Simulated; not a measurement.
SnGe3: results and run times by method

SnGe3 has 4 atoms, and is taken here as neutral and with spin multiplicity 1. A run at the PBE0-D4/def2-TZVP level (194 basis functions) finished in 4.0 s, on 4 threads of an Arm Neoverse V2. Every run below took under ten seconds.

Neighbour distances: Sn–Ge 2.67 Å, Ge–Ge 2.43 to 2.95 Å. Single points, computed with an electronic-structure code. Settings: def2-TZVP (194 functions); no search from other starts; core potential. Each one ran with 4 threads of an Arm Neoverse V2.

Method     Energy (hartree)  HOMO–LUMO gap (eV)  Wall time  Notes
PBE-D4     −6444.44878       0.87                2.1 s      started from an earlier run
r²SCAN-D4  −6445.41663       1.07                4.8 s      started from an earlier run
PBE0-D4    −6444.59367       2.29                4.0 s

No ratio to PBE-D4 is drawn for r²SCAN-D4 or PBE0-D4, because of different settings or a start from an earlier run.

The PBE0-D4 run was launched with:
    dft run in.yaml --threads 4 --pin off --events-out ev --progress --plain --max-ram 4787MiB

Each time is the wall time of a single run on a host shared with other jobs, which makes it rough. The program was a development build of December 2026, and later builds may differ in speed. The results hold for the settings shown, and need not be converged.
